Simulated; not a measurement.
# What HF and r²SCAN cost for C3H7Ge

C3H7Ge (SMILES C[CH]=[Ge][CH3]) has 11 atoms, and is taken here as neutral and with spin multiplicity 2. A run at the r²SCAN-D4/def2-SVP level (109 basis functions) took 5.7 s, on 2 threads of an Arm Neoverse V1. Every run below took under ten seconds.

Neighbour distances: Ge–C 1.94 to 2.04 Å, C–C 1.48 Å, C–H 1.09 Å. Single points, computed with an electronic-structure code. Settings: unrestricted. Each one ran with 2 threads of an Arm Neoverse V1.

| Method | Basis | Energy (hartree) | Wall time | Notes |
| --- | --- | --- | --- | --- |
| r²SCAN-D4 | def2-SVP (109 functions) | −2195.02242 | 5.7 s | no search from other starts |
| HF | STO-3G (40 functions) | −2167.96847 | 0.38 s |  |

No ratio is drawn from the two times, since the runs differ in settings. ⟨S²⟩ of the unrestricted determinant reaches 0.97, against 0.75 for a pure spin state.

The r²SCAN-D4/def2-SVP run was launched with `dft run input.yaml --threads 2 --pin off --max-ram 4350MiB --events-out events.jsonl --progress --plain --runs-dir runs`.

Times are wall-clock times, each measured once on a host shared with other jobs, which makes it rough. The program was a development build of December 2026, and later builds may differ in speed. Unless noted, its times include a search for a lower state from other starts. Results belong to these settings; their convergence is not shown here.
